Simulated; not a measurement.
# Timings for BSi2H5O2: r²SCAN, CCSD(T) and more

BSi2H5O2 (SMILES B1O[SiH2][SiH2]O1) has 10 atoms, and is taken here as neutral and with spin multiplicity 1. A run at the CCSD(T)/def2-SVP level (103 basis functions) took 7.2 s, on 2 threads of an Intel Xeon Platinum 8259CL (Cascade Lake). Every run below took under a minute.

Neighbour distances include: Si–Si 2.35 Å, Si–O 1.70 Å, B–O 1.37 Å, Si–H 1.49 Å. Single points, run with an electronic-structure code. Hardware for each run: 2 threads of an Intel Xeon Platinum 8259CL (Cascade Lake).

| Method | Basis | Energy (hartree) | Correlation energy (hartree) | HOMO–LUMO gap (eV) | Dipole (D) | Wall time | Notes |
| --- | --- | --- | --- | --- | --- | --- | --- |
| PBE0 | def2-TZVPD (248 functions) | −757.10588 | – | 7.14 | 2.08 | 11 s | also forces |
| MP2 | def2-TZVPP (247 functions) | −756.26085 | −0.79589 | – | – | 6.9 s | 13 frozen orbitals |
| CCSD(T) | def2-SVP (103 functions) | −755.73179 | −0.69563 | – | – | 7.2 s | 13 frozen orbitals |

No ratio to PBE0/def2-TZVPD is drawn for MP2/def2-TZVPP or CCSD(T)/def2-SVP, since the runs differ in settings.

Another geometry was used too. Neighbour distances include: Si–Si 2.32 Å, Si–O 1.66 Å, B–O 1.35 Å, Si–H 1.47 Å. Single point, computed with an electronic-structure code. Settings: def2-SVP (103 functions); no search from other starts. r²SCAN-D4 took 2.3 s on 2 threads of an Intel Xeon Platinum 8259CL (Cascade Lake). Result: energy −756.97636 hartree, HOMO–LUMO gap 6.15 eV.

The CCSD(T)/def2-SVP run was launched with `dft run input.yaml --threads 2 --pin off --max-ram 4350MiB --events-out events.jsonl --progress --plain --runs-dir runs`.

Each time is the wall time of a single run on a shared host, where other jobs can slow it. The times of the program are those of a development build of December 2026. Unless noted, its times include a search for a lower state from other starts. The results hold for the settings shown, and need not be converged.
